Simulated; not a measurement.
The cost of calculations on B5P4

B5P4 has 9 atoms, and is taken here with a charge of +1 and with spin multiplicity 1. A run at the CCSD(T)/def2-SVP level (142 basis functions) took 21 s, on 4 threads of an Arm Neoverse V1, building on an earlier run.

Neighbour distances: B–P 1.75 to 1.85 Å, B–B 1.62 to 1.88 Å. Single points, computed with an electronic-structure code. Each run used 4 threads of an Arm Neoverse V1.

Method     Basis                      Energy (hartree)  Correlation energy (hartree)  HOMO–LUMO gap (eV)  Wall time  Notes
PBE-D4     def2-TZVP (303 functions)  −1488.63997       –                             1.68                7.0 s      no search from other starts; started from an earlier run; also forces
r²SCAN-D4  def2-TZVP (303 functions)  −1489.25272       –                             1.84                13 s       no search from other starts; started from an earlier run
HF         def2-TZVP (303 functions)  −1486.07439       –                             7.37                10 s       no search from other starts; started from an earlier run
BHLYP-D4   def2-TZVP (303 functions)  −1489.33639       –                             4.41                18 s       no search from other starts; started from an earlier run
PBE0-D4    def2-TZVP (303 functions)  −1488.74519       –                             3.03                15 s       no search from other starts; started from an earlier run
ωB97M-V    def2-TZVP (303 functions)  −1489.28740       –                             6.55                29 s       no search from other starts; started from an earlier run
PBE0-DH    def2-SVP (142 functions)   −1488.01824       –                             –                   12 s       25 frozen orbitals; also forces
MP2        def2-TZVP (303 functions)  −1487.12070       −1.04630                      –                   14 s       25 frozen orbitals; no search from other starts; started from an earlier run
CCSD(T)    def2-SVP (142 functions)   −1486.44666       −0.97681                      –                   21 s       25 frozen orbitals; no search from other starts; started from an earlier run

No ratio to PBE-D4/def2-TZVP is drawn for the higher levels, since the runs differ in settings.

The CCSD(T)/def2-SVP run was launched with:
    dft run in.yaml --threads 4 --pin off --events-out ev --progress --plain --max-ram 4787MiB

Times are wall-clock times, each measured once on a host shared with other jobs, which makes it rough. The times of the program are those of a development build of December 2026. Unless noted, its times include a search for a lower state from other starts. The results hold for the settings shown, and need not be converged.
